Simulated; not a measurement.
# How long does r²SCAN take for C2H6InN?

C2H6InN has 10 atoms, and is taken here as neutral and with spin multiplicity 1. A run at the r²SCAN-D4/def2-SVP level (98 basis functions) needed 2.2 s, on 2 threads of an Arm Neoverse V1. Every run below took under ten seconds.

Neighbour distances include: In–N 2.11 Å, In–C 2.29 to 2.63 Å, C–N 1.46 Å, C–C 1.52 Å. Single points, run with an electronic-structure code. Each one ran with 2 threads of an Arm Neoverse V1.
- r²SCAN-D4 (def2-SVP, 98 functions; no search from other starts; core potential): 2.2 s; energy −324.53327 hartree, HOMO–LUMO gap 3.01 eV
- HF (STO-3G, 48 functions): 0.46 s; energy −5814.87102 hartree

No ratio is drawn from the two times, since the runs differ in settings.

The r²SCAN-D4/def2-SVP run was launched with `dft run input.yaml --threads 2 --pin off --max-ram 5220MiB --events-out events.jsonl --progress --plain --runs-dir runs`.

Times are wall-clock times, each measured once on a host shared with other jobs, which makes it rough. The program was a development build of December 2026, and later builds may differ in speed. Unless noted, its times include a search for a lower state from other starts. Results belong to these settings; their convergence is not shown here.
